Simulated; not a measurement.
# What LDA and r²SCAN cost for La5B24

The system is a slab of composition La5B24. A run at the r²SCAN level (29 atoms, 10×10×1 k mesh) finished in 38 s, on 4 threads of an Intel Xeon Platinum 8375C (Ice Lake).

Cell: 29 atoms, edges of 4.156, 4.156 and 32.624 Å, angles of 90°. Single points, run with an electronic-structure code. Settings: a 10×10×1 k mesh; no spin polarisation. Hardware for each run: 4 threads of an Intel Xeon Platinum 8375C (Ice Lake).
- LDA (plane waves to 420 eV with PAW): 16 s; no gap
- r²SCAN (plane waves to 500 eV with PAW): 38 s; no gap

No ratio is drawn from the two times, since the runs differ in settings.

The r²SCAN run was launched with `dft run input.yaml --threads 4 --pin off --max-ram 11776MiB --backend cpu --events-out ev --progress --plain --runs-dir out`.

Each time is the wall time of a single run on a host shared with other jobs, which makes it rough. The program was a development build of December 2026, and later builds may differ in speed. Results belong to these settings; their convergence is not shown here.
